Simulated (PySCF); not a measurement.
# The cost of calculations on C11H8BrF

C11H8BrF (SMILES FCc1c(Br)ccc2ccccc12) has 21 atoms, and is taken here as neutral and with spin multiplicity 1. A run at the B3LYP/def2-SVP level (240 basis functions) took 27 s in PySCF, on 1 thread of an Arm Neoverse V2.

Neighbour distances: C–Br 1.91 Å, C–F 1.38 Å, C–C 1.36 to 1.50 Å, C–H 1.08 to 1.10 Å. NMR calculation, run with PySCF 2.14.0 (with in-house routines). Settings: 6-31G* (216 functions); density fitting. mPW1PW91 took 45 s on 1 thread of an Arm Neoverse V2. Result: mean C shielding 74.7 ppm, mean H shielding 24.95 ppm, HOMO–LUMO gap 5.08 eV.

The geometry is the same as above. Single point, run with PySCF 2.14.0 (with in-house routines). Settings: def2-SVP (240 functions); density fitting. B3LYP took 27 s on 1 thread of an Arm Neoverse V2. Result: energy −3097.31945 hartree, HOMO–LUMO gap 4.69 eV, dipole 2.08 D.

Times are wall-clock times, each measured once on a host shared with other jobs, which makes it rough. Results belong to these settings; their convergence is not shown here.
